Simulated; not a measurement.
# CH2Cl2Sn2 at 2 levels of theory: results, times and hardware

CH2Cl2Sn2 has 7 atoms, and is taken here as neutral and with spin multiplicity 1. A run at the r²SCAN-D4/def2-SVP level (112 basis functions) took 1.9 s, on 2 threads of an Intel Xeon Platinum 8488C (Sapphire Rapids).

Neighbour distances: Sn–Cl 2.36 Å, Sn–C 2.26 to 2.27 Å, C–H 1.10 Å. Single points, computed with an electronic-structure code. Each one ran with 2 threads of an Intel Xeon Platinum 8488C (Sapphire Rapids).
- r²SCAN-D4 (def2-SVP, 112 functions; no search from other starts; core potential): 1.9 s; energy −1388.16830 hartree
- HF (STO-3G, 79 functions): 1.4 s; energy −12874.44019 hartree

No ratio is drawn from the two times, since the runs differ in settings.

The r²SCAN-D4/def2-SVP run was launched with `dft run input.yaml --threads 2 --pin off --max-ram 4350MiB --events-out events.jsonl --progress --plain --runs-dir runs`.

Times are wall-clock times, each measured once on a host shared with other jobs, which makes it rough. The program was a development build of December 2026, and later builds may differ in speed. Unless noted, its times include a search for a lower state from other starts. Results belong to these settings; their convergence is not shown here.
